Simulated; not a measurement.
# SnH3Se3F: results and run times by method

SnH3Se3F (SMILES F[Se][Se][Se][SnH3]) has 8 atoms, and is taken here as neutral and with spin multiplicity 1. A run at the r²SCAN-D4/def2-SVP level (151 basis functions) needed 3.3 s, on 2 threads of an Arm Neoverse V2. Every run below took under ten seconds.

Neighbour distances: Sn–Se 2.55 Å, Se–Se 2.22 to 2.34 Å, Se–F 1.88 Å, Sn–H 1.67 Å. Single points, run with an electronic-structure code. Hardware for each run: 2 threads of an Arm Neoverse V2.
- r²SCAN-D4 (def2-SVP, 151 functions; no search from other starts; core potential): 3.3 s; energy −7519.68299 hartree, HOMO–LUMO gap 2.86 eV
- HF (STO-3G, 89 functions): 1.4 s; energy −13183.80246 hartree

No ratio is drawn from the two times, since the runs differ in settings.

The r²SCAN-D4/def2-SVP run was launched with `dft run input.yaml --threads 2 --pin off --max-ram 6090MiB --events-out events.jsonl --progress --plain --runs-dir runs`.

Each time is the wall time of a single run on a shared host, where other jobs can slow it. The times of the program are those of a development build of December 2026. Unless noted, its times include a search for a lower state from other starts. The results hold for the settings shown, and need not be converged.
